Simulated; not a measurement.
# How long does r²SCAN take for LiMgGeNH?

LiMgGeNH (SMILES [Ge][N]1[Li][MgH]1) has 5 atoms, and is taken here as neutral and with spin multiplicity 2. A run at the r²SCAN-D4/def2-SVP level (78 basis functions) finished in 4.8 s, on 1 thread of an Arm Neoverse V2.

Neighbour distances include: Ge–N 1.65 Å, Mg–N 2.06 Å, Li–Mg 2.57 Å, Li–N 1.85 Å. Single points, computed with an electronic-structure code. Settings: unrestricted. Each one ran with 1 thread of an Arm Neoverse V2.
- r²SCAN-D4 (def2-SVP, 78 functions; no search from other starts): 4.8 s; energy −2339.50928 hartree
- HF (STO-3G, 38 functions): 1.5 s; energy −2310.56857 hartree

No ratio is drawn from the two times, since the runs differ in settings. ⟨S²⟩ of the unrestricted determinant reaches 1.02, against 0.75 for a pure spin state.

The r²SCAN-D4/def2-SVP run was launched with `dft run input.yaml --threads 1 --pin off --max-ram 2610MiB --events-out events.jsonl --progress --plain --runs-dir runs`.

Each time is the wall time of a single run on a shared host, where other jobs can slow it. The program was a development build of December 2026, and later builds may differ in speed. Unless noted, its times include a search for a lower state from other starts. The results hold for the settings shown, and need not be converged.
